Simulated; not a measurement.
# The cost of calculations on ScTlS2

The system is a crystal of composition ScTlS2. A run at the HSE06 level (8 atoms, 6×6×2 k mesh) needed 2.8 min, on 4 threads of an Arm Neoverse V1. Every run below took under five minutes.

Cell: 8 atoms, space group P6_3/mmc, edges of 3.762, 3.762 and 14.884 Å, angles of 90°, 90° and 120°, 22.80 Å³ per atom. Single points with forces, stress and bands on a path, run with an electronic-structure code. Settings: no spin polarisation. Each run used 4 threads of an Arm Neoverse V1.

| Method | Basis | k mesh | Gap (eV) | Pressure (GPa) | Largest force (eV/Å) | Wall time | Notes |
| --- | --- | --- | --- | --- | --- | --- | --- |
| PBE | PAW, 420 eV | 12×12×2 | 0.93 | 1.6 | 0.004 | 8.6 s |  |
| r²SCAN | PAW, 500 eV | 12×12×2 | 1.20 | 1.0 | 0.023 | 12 s | also fields on a grid |
| HSE06 | PAW, 420 eV | 6×6×2 | 1.43 | 0.9 | 0.093 | 2.8 min |  |
| PBE0 | PAW, 420 eV | 6×6×2 | 2.06 | 0.9 | 0.100 | 2.8 min | also fields on a grid |

No ratio to PBE is drawn for r²SCAN, HSE06 or PBE0, since the runs differ in settings.

Starting cell: 8 atoms, space group P6_3/mmc, edges of 3.741, 3.741 and 14.841 Å, angles of 90°, 90° and 120°, 22.48 Å³ per atom. Relaxation of cell and atoms, computed with an electronic-structure code. Settings: plane waves to 500 eV with PAW; a 12×12×2 k mesh; no spin polarisation. r²SCAN+rVV10 took 35 s on 4 threads of an Arm Neoverse V1. Result: relaxed volume 22.80 Å³/atom, gap 1.16 eV.

The HSE06 run was launched with `dft run input.yaml --threads 4 --pin off --max-ram 5529MiB --backend cpu --events-out ev --progress --plain --runs-dir out`.

Each time is the wall time of a single run on a shared host, where other jobs can slow it. The times of the program are those of a development build of December 2026. Gaps are read on the k mesh, which can miss the band edges. Results belong to these settings; their convergence is not shown here.
